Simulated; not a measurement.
# The cost of calculations on CHBrI

CHBrI (SMILES Br[CH-]I) has 4 atoms, and is taken here with a charge of −1 and with spin multiplicity 1. A run at the CCSD(T)/def2-TZVPPD level (170 basis functions) took 2.1 min, on 2 threads of an Arm Neoverse V1. Every run below took under five minutes.

Neighbour distances: C–I 2.26 Å, C–Br 2.04 Å, C–H 1.11 Å. Single points, computed with an electronic-structure code. Settings: def2-TZVPPD (170 functions); core potential. Hardware for each run: 2 threads of an Arm Neoverse V1.

| Method | Energy (hartree) | Correlation energy (hartree) | HOMO–LUMO gap (eV) | Wall time | Notes |
| --- | --- | --- | --- | --- | --- |
| PBE-D4 | −2910.14389 | – | – | 2.9 s |  |
| r²SCAN-D4 | −2910.66436 | – | – | 6.5 s |  |
| B3LYP-D4 | −2910.71941 | – | – | 4.9 s |  |
| PBE0-D4 | −2910.25493 | – | 3.95 | 4.3 s |  |
| ωB97M-V | −2910.40460 | – | – | 16 s |  |
| CCSD(T) | −2908.48158 | −0.97039 | – | 2.1 min | 14 frozen orbitals |

On like hardware and at like settings, r²SCAN-D4 took about 2.3 times as long as PBE-D4, ωB97M-V about 5.4 times and CCSD(T) about 44 times.

The CCSD(T) run was launched with `dft run in.yaml --threads 2 --pin off --events-out ev --progress --plain --max-ram 4352MiB`.

Each time is the wall time of a single run on a shared host, where other jobs can slow it. The program was a development build of December 2026, and later builds may differ in speed. Unless noted, its times include a search for a lower state from other starts. The results hold for the settings shown, and need not be converged.
